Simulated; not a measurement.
# CH7BFP at 2 levels of theory: results, times and hardware

CH7BFP has 11 atoms, and is taken here as neutral and with spin multiplicity 1. A geometry optimisation at the PBE0-D4/6-31G* level (78 basis functions) needed 26 s, on 1 thread of an Arm Neoverse V2.

Neighbour distances at the start include: B–P 1.91 Å, B–C 1.56 Å, P–H 1.42 Å, F–H 0.93 Å. No bond of normal length joins CH6BP and HF, which come within 2.26 Å. Geometry optimisation, computed with an electronic-structure code. Settings: 6-31G* (78 functions). PBE0-D4 took 26 s on 1 thread of an Arm Neoverse V2. Result: energy −508.00430 hartree, dipole 1.53 D.

Neighbour distances at the start include: B–P 1.92 Å, B–C 1.57 Å, P–H 1.43 Å, F–H 0.94 Å. No bond of normal length joins CH6BP and HF, which come within 2.52 Å. Geometry optimisation, computed with an electronic-structure code. Settings: 6-31G* (78 functions). BLYP-D4 took 27 s on 1 thread of an Arm Neoverse V1. Result: energy −508.25909 hartree, dipole 1.26 D.

The PBE0-D4 run was launched with `dft run input.yaml --threads 1 --pin off --max-ram 2048MiB --backend cpu --events-out ev --progress --plain --runs-dir out`.

Times are wall-clock times, each measured once on a host shared with other jobs, which makes it rough. The times of the program are those of a development build of December 2026. Unless noted, its times include a search for a lower state from other starts. Results belong to these settings; their convergence is not shown here.
